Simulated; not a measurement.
# Timings for Al2B: PBE, full CI and more

Al2B has 3 atoms, and is taken here as neutral and with spin multiplicity 6, which need not be its ground state. A run at the full CI/6-31G level (35 basis functions) finished in 48 s, on one NVIDIA H100 GPU and 2 threads of an AMD EPYC 7R13 (Zen 3). Every run below took under a minute.

Neighbour distances: Al–Al 2.95 Å, Al–B 2.08 Å. Single points, run with an electronic-structure code. Settings: 6-31G (35 functions).

| Method | Energy (hartree) | Correlation energy (hartree) | Wall time | Hardware | Notes |
| --- | --- | --- | --- | --- | --- |
| PBE | −509.11010 | – | 3.3 s | 1 thread, AMD EPYC 7R13 (Zen 3) | unrestricted |
| r²SCAN | −509.35518 | – | 3.7 s | 1 thread, AMD EPYC 7R13 (Zen 3) | unrestricted |
| HF | −508.27560 | – | 0.51 s | 1 thread, AMD EPYC 7R13 (Zen 3) | unrestricted |
| B3LYP | −509.44676 | – | 2.0 s | 1 thread, AMD EPYC 7R13 (Zen 3) | unrestricted |
| PBE0 | −509.15801 | – | 1.2 s | 1 thread, AMD EPYC 7R13 (Zen 3) | unrestricted |
| ωB97M-V | −509.35729 | – | 5.5 s | 1 thread, AMD EPYC 7R13 (Zen 3) | unrestricted |
| B2PLYP | −509.12053 | – | 1.7 s | 1 thread, AMD EPYC 7R13 (Zen 3) | 11 frozen orbitals; unrestricted |
| RPA@PBE | −508.43693 | −0.17854 | 6.0 s | 1 thread, AMD EPYC 7R13 (Zen 3) | 11 frozen orbitals; unrestricted |
| CCSD(T) | −508.38409 | −0.10850 | 2.4 s | 1 thread, AMD EPYC 7R13 (Zen 3) | 11 frozen orbitals; unrestricted |
| CCSDT(Q) | −508.38590 | −0.11030 | 6.5 s | 1 thread, AMD EPYC 7R13 (Zen 3) | 11 frozen orbitals; unrestricted |
| CCSDTQ | −508.38597 | −0.11037 | 17 s | 1 × NVIDIA H100 + 2 threads, AMD EPYC 7R13 (Zen 3) | 11 frozen orbitals; unrestricted |
| full CI | −508.38599 | – | 48 s | 1 × NVIDIA H100 + 2 threads, AMD EPYC 7R13 (Zen 3) | 11 frozen orbitals; restricted open-shell |

No ratio to PBE is drawn for the higher levels, because of different hardware or settings or searches for a lower state. CCSDTQ lies 1.88 millihartree below CCSD(T).

The full CI run was launched with `dft run in.yaml --threads 2 --pin off --events-out ev --progress --plain --max-ram 16896MiB --backend cuda --devices 0, --max-vram 18GiB`.

Times are wall-clock times, each measured once on a host shared with other jobs, which makes it rough. Other jobs may have used the GPU too. The times of the program are those of a development build of December 2026. Unless noted, its times include a search for a lower state from other starts. The results hold for the settings shown, and need not be converged.
